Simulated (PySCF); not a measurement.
HfN2H4 at 2 levels of theory: results, times and hardware

HfN2H4 has 7 atoms, and is taken here with a charge of +2 and with spin multiplicity 1. A run at the r²SCAN level (80 basis functions) needed 3.6 s in PySCF, on 2 threads of an Arm Neoverse V2, building on an earlier run. Every run below took under ten seconds.

Neighbour distances: Hf–N 1.91 Å, N–H 1.03 Å. Single points with forces, run with PySCF 2.14.0. Settings: Hf def2-SVP with ECP60, N def2-SVP, H def2-SVP (80 functions); density fitting; started from an earlier run. Each run used 2 threads of an Arm Neoverse V2.

Method  Energy (hartree)  HOMO–LUMO gap (eV)  Wall time
M06-L   −159.19116        4.16                3.6 s
r²SCAN  −159.12631        3.89                3.6 s

No cost ratio is given, because of a start from an earlier run.

The r²SCAN run was launched with:
    OMP_NUM_THREADS=2 python run.py

Times are wall-clock times, each measured once on a host shared with other jobs, which makes it rough. The results hold for the settings shown, and need not be converged.
